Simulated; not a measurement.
# Timings for InSiN2H7O: HF and r²SCAN

InSiN2H7O has 12 atoms, and is taken here as neutral and with spin multiplicity 1. A run at the r²SCAN-D4/def2-SVP level (121 basis functions) needed 1.8 s, on 2 threads of an Intel Xeon 6975P-C (Granite Rapids). Every run below took under ten seconds.

Neighbour distances include: In–Si 3.01 Å, In–O 2.41 Å, In–N 2.04 to 2.11 Å, Si–O 1.68 Å. Single points, computed with an electronic-structure code. Each one ran with 2 threads of an Intel Xeon 6975P-C (Granite Rapids).

| Method | Basis | Energy (hartree) | HOMO–LUMO gap (eV) | Wall time | Notes |
| --- | --- | --- | --- | --- | --- |
| r²SCAN-D4 | def2-SVP (121 functions) | −668.33150 | 4.49 | 1.8 s | no search from other starts; core potential |
| HF | STO-3G (58 functions) | −6153.95731 | – | 0.44 s |  |

No cost ratio is given, since the runs differ in settings.

The r²SCAN-D4/def2-SVP run was launched with `dft run input.yaml --threads 2 --pin off --max-ram 5220MiB --events-out events.jsonl --progress --plain --runs-dir runs`.

Times are wall-clock times, each measured once on a host shared with other jobs, which makes it rough. The program was a development build of December 2026, and later builds may differ in speed. Unless noted, its times include a search for a lower state from other starts. Results belong to these settings; their convergence is not shown here.
